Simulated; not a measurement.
# The cost of calculations on C3H10B2O2

C3H10B2O2 (SMILES BOB(C)OCC) has 17 atoms, and is taken here as neutral and with spin multiplicity 1. A run at the CCSD(T)/def2-SVP level (148 basis functions) needed 35 s, on 4 threads of an Arm Neoverse V2. Every run below took under a minute.

Neighbour distances include: C–O 1.42 Å, B–O 1.35 to 1.39 Å, C–C 1.51 Å, B–C 1.57 Å. Single points, computed with an electronic-structure code. Each one ran with 4 threads of an Arm Neoverse V2.

| Method | Basis | Energy (hartree) | Correlation energy (hartree) | HOMO–LUMO gap (eV) | Dipole (D) | Wall time | Notes |
| --- | --- | --- | --- | --- | --- | --- | --- |
| PBE0 | def2-SVPD (226 functions) | −320.02156 | – | 7.51 | 0.81 | 6.0 s | also forces |
| MP2 | def2-TZVPP (357 functions) | −319.98590 | −1.18888 | – | – | 8.7 s | 7 frozen orbitals |
| CCSD(T) | def2-SVP (148 functions) | −319.49163 | −1.05817 | – | – | 35 s | 7 frozen orbitals |

No ratio to PBE0/def2-SVPD is drawn for MP2/def2-TZVPP or CCSD(T)/def2-SVP, since the runs differ in settings.

Another geometry was used too. Neighbour distances include: C–O 1.41 Å, B–O 1.30 to 1.36 Å, C–C 1.53 Å, B–C 1.61 Å. Single point, computed with an electronic-structure code. Settings: def2-SVP (148 functions); no search from other starts. r²SCAN-D4 took 1.5 s on 4 threads of an Arm Neoverse V2. Result: energy −320.18883 hartree.

The CCSD(T)/def2-SVP run was launched with `dft run input.yaml --threads 4 --pin off --max-ram 7830MiB --events-out events.jsonl --progress --plain --runs-dir runs`.

Times are wall-clock times, each measured once on a host shared with other jobs, which makes it rough. The program was a development build of December 2026, and later builds may differ in speed. Unless noted, its times include a search for a lower state from other starts. Results belong to these settings; their convergence is not shown here.
